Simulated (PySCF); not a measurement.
# The cost of calculations on C6H4F4

C6H4F4 (SMILES C#CC(F)=CCC(F)(F)F) has 14 atoms, and is taken here as neutral and with spin multiplicity 1. An NMR calculation at the HSE06/def2-SVPD level (244 basis functions) needed 65 s in PySCF, on 1 thread of an Arm Neoverse V2.

Neighbour distances: C–F 1.34 to 1.35 Å, C–C 1.20 to 1.52 Å, C–H 1.05 to 1.09 Å. NMR calculations with field gradients, run with PySCF 2.14.0 (with in-house routines). Settings: density fitting. Hardware for each run: 1 thread of an Arm Neoverse V2.

| Method | Basis | Mean C shielding (ppm) | Mean H shielding (ppm) | HOMO–LUMO gap (eV) | Wall time |
| --- | --- | --- | --- | --- | --- |
| HSE06 | def2-SVPD (244 functions) | 98.9 | 28.14 | 5.41 | 65 s |
| PBE0 | pcSseg-1 (190 functions) | 84.6 | 27.99 | 6.21 | 25 s |

No ratio is drawn from the two times, since the runs differ in settings.

Each time is the wall time of a single run on a host shared with other jobs, which makes it rough. The results hold for the settings shown, and need not be converged.
